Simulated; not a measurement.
# Timings for C9H14CuNO: PBE, PBE0 and more

C9H14CuNO has 26 atoms, and is taken here with a charge of −1 and with spin multiplicity 2. A run at the PBE0-D4/def2-TZVP level (470 basis functions) took 22 s, on one NVIDIA H100 GPU and 2 threads of an AMD EPYC 7R13 (Zen 3).

Neighbour distances include: Cu–O 1.79 Å, Cu–N 1.86 Å, C–O 1.41 Å, C–N 1.36 Å. Single points, run with an electronic-structure code. Settings: def2-TZVP (470 functions); unrestricted; no search from other starts; density fitting. Hardware for each run: one NVIDIA H100 GPU and 2 threads of an AMD EPYC 7R13 (Zen 3).
- PBE-D4 (started from an earlier run): 47 s; energy −2121.29374 hartree
- B97M-V (started from an earlier run): 27 s; energy −2121.76544 hartree
- PBE0-D4: 22 s; energy −2121.32265 hartree

No ratio to PBE-D4 is drawn for B97M-V or PBE0-D4, because of different settings or a start from an earlier run. The highest filled level lies above zero in at least one run, where the extra charge is then held only by the finite basis.

The PBE0-D4 run was launched with `dft run in.yaml --threads 2 --pin off --events-out ev --progress --plain --max-ram 32768MiB --backend cuda --devices 0, --max-vram 18GiB`.

Times are wall-clock times, each measured once on a host shared with other jobs, which makes it rough. Other jobs may have used the GPU too. The program was a development build of December 2026, and later builds may differ in speed. The results hold for the settings shown, and need not be converged.
